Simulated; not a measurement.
How long does r²SCAN take for C3H9Si?

C3H9Si (SMILES C[CH][SiH2]C) has 13 atoms, and is taken here as neutral and with spin multiplicity 2. A run at the r²SCAN-D4/def2-SVP level (105 basis functions) finished in 2.7 s, on 2 threads of an Arm Neoverse V2. Every run below took under ten seconds.

Neighbour distances: Si–C 1.85 to 1.91 Å, C–C 1.48 Å, Si–H 1.47 Å, C–H 1.08 to 1.09 Å. Single points, computed with an electronic-structure code. Settings: unrestricted. Hardware for each run: 2 threads of an Arm Neoverse V2.

Method     Basis                     Energy (hartree)  Wall time  Notes
r²SCAN-D4  def2-SVP (105 functions)  −408.89685        2.7 s      no search from other starts
HF         STO-3G (33 functions)     −403.04192        0.14 s

No cost ratio is given, since the runs differ in settings.

The r²SCAN-D4/def2-SVP run was launched with:
    dft run input.yaml --threads 2 --pin off --max-ram 4350MiB --events-out events.jsonl --progress --plain --runs-dir runs

Each time is the wall time of a single run on a host shared with other jobs, which makes it rough. The times of the program are those of a development build of December 2026. Unless noted, its times include a search for a lower state from other starts. The results hold for the settings shown, and need not be converged.
